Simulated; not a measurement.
# The cost of calculations on C6H15BrSn

C6H15BrSn has 23 atoms, and is taken here with a charge of +1 and with spin multiplicity 2. A run at the PBE0-D4/def2-TZVP level (374 basis functions) took 1.7 min, on 4 threads of an Intel Xeon 6975P-C (Granite Rapids). Every run below took under five minutes.

Neighbour distances: Sn–Br 2.56 Å, Sn–C 2.19 Å, C–C 1.53 Å, C–H 1.11 Å. Single points, run with an electronic-structure code. Settings: def2-TZVP (374 functions); unrestricted; no search from other starts; core potential. Hardware for each run: 4 threads of an Intel Xeon 6975P-C (Granite Rapids).
- PBE-D4 (started from an earlier run): 18 s; energy −3025.23586 hartree
- PBE0-D4: 1.7 min; energy −3025.36578 hartree
- r²SCANh-D4 (started from an earlier run): 2.0 min; energy −3025.84148 hartree

No ratio to PBE-D4 is drawn for PBE0-D4 or r²SCANh-D4, because of different settings or a start from an earlier run.

The PBE0-D4 run was launched with `dft run in.yaml --threads 4 --pin off --events-out ev --progress --plain --max-ram 6963MiB`.

Each time is the wall time of a single run on a shared host, where other jobs can slow it. The times of the program are those of a development build of December 2026. Results belong to these settings; their convergence is not shown here.
